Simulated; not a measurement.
# BSi48C48 at 2 levels of theory: results, times and hardware

The system is a supercell of composition BSi48C48 with a charge of −1 per cell. A run at the HSE06 level (97 atoms, 1×1×1 shifted k mesh) needed 16 s, on one NVIDIA GB200 GPU and 8 threads of an Arm Neoverse V2.

Cell: 97 atoms, edges of 9.234, 10.663 and 10.076 Å, angles of 90°, 10.23 Å³ per atom. Single point with forces, populations and analysis of states, run with an electronic-structure code. Settings: plane waves to 420 eV with PAW; a 1×1×1 shifted k mesh; no spin polarisation; symmetry off. HSE06 took 16 s on one NVIDIA GB200 GPU and 8 threads of an Arm Neoverse V2. Result: largest force 0.331 eV/Å.

At one k point in this cell, the results of HSE06 may be off.

Starting cell: 97 atoms, edges of 9.234, 10.663 and 10.076 Å, angles of 90°, 10.23 Å³ per atom. Its atoms' positions may differ from those above. Relaxation of the atoms, computed with an electronic-structure code. Further output: populations. Settings: plane waves to 420 eV with PAW; a 1×1×1 shifted k mesh; no spin polarisation; symmetry off. PBEsol took 7.6 s on one NVIDIA GB200 GPU and 8 threads of an Arm Neoverse V2. Result: gap 0.37 eV.

The HSE06 run was launched with `dft run in.yaml --threads 8 --pin off --max-ram 118750MiB --runs-dir r --events-out ev --progress --plain --backend cuda --devices 0, --max-vram 170GiB`.

Each time is the wall time of a single run on a shared host, where other jobs can slow it. Other jobs may have used the GPU too. The times of the program are those of a development build of December 2026. Gaps lie between the cell's highest filled and lowest empty level on the k mesh. Results belong to these settings; their convergence is not shown here.
